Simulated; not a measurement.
# The cost of calculations on MgCd2Te3

The system is a crystal of composition MgCd2Te3. A run at the r²SCAN level (6 atoms, 8×8×8 k mesh) took 75 s, on 1 thread of an Intel Xeon 6975P-C (Granite Rapids). Every run below took under five minutes.

Cell: 6 atoms, space group I-4m2, edges of 10.378 Å, angles of 154°, 154° and 37°, 35.63 Å³ per atom. Single points, computed with an electronic-structure code. Settings: an 8×8×8 k mesh; no spin polarisation. Each run used 1 thread of an Intel Xeon 6975P-C (Granite Rapids).
- PBE (plane waves to 420 eV with PAW; started from an earlier run; also bands on a path): 73 s; gap 1.10 eV
- r²SCAN (plane waves to 500 eV with PAW; also forces and stress): 75 s; gap 1.62 eV, pressure −0.9 GPa, largest force 0.029 eV/Å

No cost ratio is given, since the runs differ in settings.

The r²SCAN run was launched with `dft run input.yaml --threads 1 --pin off --max-ram 2560MiB --backend cpu --events-out ev --progress --plain --runs-dir out`.

Times are wall-clock times, each measured once on a shared host, where other jobs can slow it. The times of the program are those of a development build of December 2026. Gaps are read on the k mesh, which can miss the band edges. The results hold for the settings shown, and need not be converged.
